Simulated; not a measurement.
# The cost of calculations on C8H12Cl2FeN4

C8H12Cl2FeN4 has 27 atoms, and is taken here as neutral and with spin multiplicity 5, which need not be its ground state. A run at the RPA@PBE/def2-TZVP level (563 basis functions) needed 7.5 s, on one NVIDIA H100 GPU and 2 threads of an AMD EPYC 7R13 (Zen 3), building on an earlier run. Every run below took under ten seconds.

Neighbour distances include: Fe–Cl 2.20 to 2.24 Å, Fe–N 2.01 to 2.02 Å, C–N 1.17 Å, C–C 1.45 Å. No bond of normal length joins C4H6Cl2FeN2, C2H3N and C2H3N, which come within 2.39 Å. Single points, run with an electronic-structure code. Settings: def2-TZVP (563 functions); unrestricted; no search from other starts; started from an earlier run. Hardware for each run: one NVIDIA H100 GPU and 2 threads of an AMD EPYC 7R13 (Zen 3).

| Method | Energy (hartree) | Correlation energy (hartree) | Dipole (D) | Wall time | Notes |
| --- | --- | --- | --- | --- | --- |
| LDA | −2705.44694 | – | – | 8.0 s | density fitting |
| PBE-D4 | −2714.30828 | – | 5.79 | 4.6 s | density fitting; also forces |
| r²SCAN-D4 | −2715.18584 | – | – | 6.5 s | density fitting |
| PBE0-D4 | −2714.40950 | – | – | 9.0 s | density fitting |
| MP2 | −2712.42096 | −2.87079 | – | 6.5 s | 27 frozen orbitals |
| RPA@PBE | −2713.85152 | −4.58115 | – | 7.5 s | 27 frozen orbitals |

No ratio to PBE-D4 is drawn for the higher levels, since the runs differ in settings.

The RPA@PBE run was launched with `dft run in.yaml --threads 2 --pin off --events-out ev --progress --plain --max-ram 22528MiB --backend cuda --devices 0, --max-vram 18GiB`.

Times are wall-clock times, each measured once on a host shared with other jobs, which makes it rough. Other jobs may have used the GPU too. The times of the program are those of a development build of December 2026. Results belong to these settings; their convergence is not shown here.
